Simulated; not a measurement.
# What PBE and CCSD(T) cost for Cu2F2

Cu2F2 has 4 atoms, and is taken here with a charge of −1 and with spin multiplicity 2. A run at the CCSD(T)/def2-SVPD level (114 basis functions) needed 44 s, on 4 threads of an Arm Neoverse V2, building on an earlier run. Every run below took under a minute.

Neighbour distances: Cu–Cu 2.36 Å, Cu–F 1.83 Å. Single points, computed with an electronic-structure code. Settings: unrestricted; no search from other starts; started from an earlier run. Hardware for each run: 4 threads of an Arm Neoverse V2.

| Method | Basis | Energy (hartree) | Correlation energy (hartree) | Wall time | Notes |
| --- | --- | --- | --- | --- | --- |
| PBE-D4 | def2-TZVPD (176 functions) | −3480.30162 | – | 3.6 s | also forces |
| B97M-V | def2-TZVPD (176 functions) | −3480.20465 | – | 13 s |  |
| r²SCAN-D4 | def2-TZVPD (176 functions) | −3480.85567 | – | 8.0 s |  |
| PBE0-D4 | def2-TZVPD (176 functions) | −3480.26807 | – | 7.5 s |  |
| ωB97X-V | def2-TZVPD (176 functions) | −3480.55321 | – | 20 s |  |
| CCSD(T) | def2-SVPD (114 functions) | −3477.25516 | −1.02865 | 44 s | 20 frozen orbitals |

No ratio to PBE-D4/def2-TZVPD is drawn for the higher levels, since the runs differ in settings. The T1 diagnostic reaches 0.058, so coupled cluster is less dependable here than usual.

The CCSD(T)/def2-SVPD run was launched with `dft run in.yaml --threads 4 --pin off --events-out ev --progress --plain --max-ram 3916MiB`.

Each time is the wall time of a single run on a shared host, where other jobs can slow it. The times of the program are those of a development build of December 2026. The results hold for the settings shown, and need not be converged.
